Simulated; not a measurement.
What PBEsol and HSE06 cost for In63P65

The system is a supercell of composition In63P65. A run at the HSE06 level (128 atoms, 1×1×1 shifted k mesh) needed 2.7 min, on one NVIDIA GB200 GPU and 8 threads of an Arm Neoverse V2. Every run below took under five minutes.

Cell: 128 atoms, edges of 16.626 Å, angles of 60°, 25.39 Å³ per atom. Single point with forces, populations and analysis of states, run with an electronic-structure code. Settings: plane waves to 420 eV with PAW; a 1×1×1 shifted k mesh; no spin polarisation; symmetry off. HSE06 took 2.7 min on one NVIDIA GB200 GPU and 8 threads of an Arm Neoverse V2. Result: gap 1.03 eV, largest force 0.165 eV/Å.

Starting cell: 128 atoms, edges of 16.626 Å, angles of 60°, 25.39 Å³ per atom. Its atoms' positions may differ from those above. Relaxation of the atoms, computed with an electronic-structure code. Further output: populations. Settings: plane waves to 420 eV with PAW; a 1×1×1 shifted k mesh; no spin polarisation; symmetry off. PBEsol took 12 s on one NVIDIA GB200 GPU and 8 threads of an Arm Neoverse V2. Result: gap 0.63 eV.

The HSE06 run was launched with:
    dft run in.yaml --threads 8 --pin off --max-ram 118750MiB --runs-dir r --events-out ev --progress --plain --backend cuda --devices 0, --max-vram 170GiB

Each time is the wall time of a single run on a host shared with other jobs, which makes it rough. Other jobs may have used the GPU too. The times of the program are those of a development build of December 2026. Gaps lie between the cell's highest filled and lowest empty level on the k mesh. Results belong to these settings; their convergence is not shown here.
